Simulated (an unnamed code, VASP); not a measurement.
LuTl2N3 at 2 levels of theory: results, times and hardware

The system is a crystal of composition LuTl2N3. A relaxation of cell and atoms at the r²SCAN+rVV10 level (6 atoms, 6×6×8 k mesh) needed 38 s in the unnamed code, on 2 threads of an AMD EPYC 7R13 (Zen 3).

Starting cell: 6 atoms, space group P6/mmm, edges of 5.913, 5.913 and 3.150 Å, angles of 90°, 90° and 120°, 15.90 Å³ per atom. Relaxation of cell and atoms, computed with the unnamed code. Settings: plane waves to 500 eV with PAW; a 6×6×8 k mesh; no spin polarisation. r²SCAN+rVV10 took 38 s on 2 threads of an AMD EPYC 7R13 (Zen 3). Result: relaxed volume 15.90 Å³/atom, no gap.

The cell is the same as at the start above. Single point with forces, stress and fields on a grid, run with VASP 6.6.1. Settings: plane waves to 600 eV with PAW (Lu, N, Tl_d); a 6×6×6 k mesh; no spin polarisation; PBEsol with 1 MPI rank on an Intel Xeon. Result: no gap, pressure 0.1 GPa.

The r²SCAN+rVV10 run was launched with:
    dft run input.yaml --threads 2 --pin off --max-ram 29491MiB --backend cpu --events-out ev --progress --plain --runs-dir out

Each time is the wall time of a single run on a shared host, where other jobs can slow it. The times of the unnamed code are those of a development build of December 2026. Results belong to these settings; their convergence is not shown here.
